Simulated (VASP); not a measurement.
# What PBE and r²SCAN cost for GdCd

The system is a crystal of composition GdCd. A relaxation of cell and atoms at the r²SCAN level (2 atoms, 6×6×6 k mesh) finished in 11 min in VASP, with 1 MPI rank on an Intel Xeon.

Starting cell: 2 atoms, space group Fm-3m, edges of 4.320 Å, angles of 60°, 28.51 Å³ per atom. Relaxation of cell and atoms, run with VASP 6.6.1. Further output: populations. Settings: plane waves to 600 eV with PAW (Cd, Gd); a 6×6×6 k mesh; spin-polarised. r²SCAN took 11 min with 1 MPI rank on an Intel Xeon. Result: relaxed volume 30.59 Å³/atom, no gap, net moment 8.14 μB.

The time of r²SCAN includes a first step with PBE, which took 79 s.

Another cell: 4 atoms, space group Fm-3m, edges of 3.998, 7.996 and 3.998 Å, angles of 60°, 22.60 Å³ per atom. Single point with populations, computed with VASP 6.6.1. Settings: plane waves to 520 eV with PAW (Cd, Gd); a 6×3×6 k mesh; spin-polarised; symmetry off. PBE took 62 min with 1 MPI rank on an Intel Xeon. Result: no gap, pressure 27.1 GPa, net moment 16.20 μB.

Each step of the r²SCAN run was launched with `mpirun -np 1 vasp_std > vasp.out`.

Times are wall-clock times, each measured once on a host shared with other jobs, which makes it rough. Results belong to these settings; their convergence is not shown here.
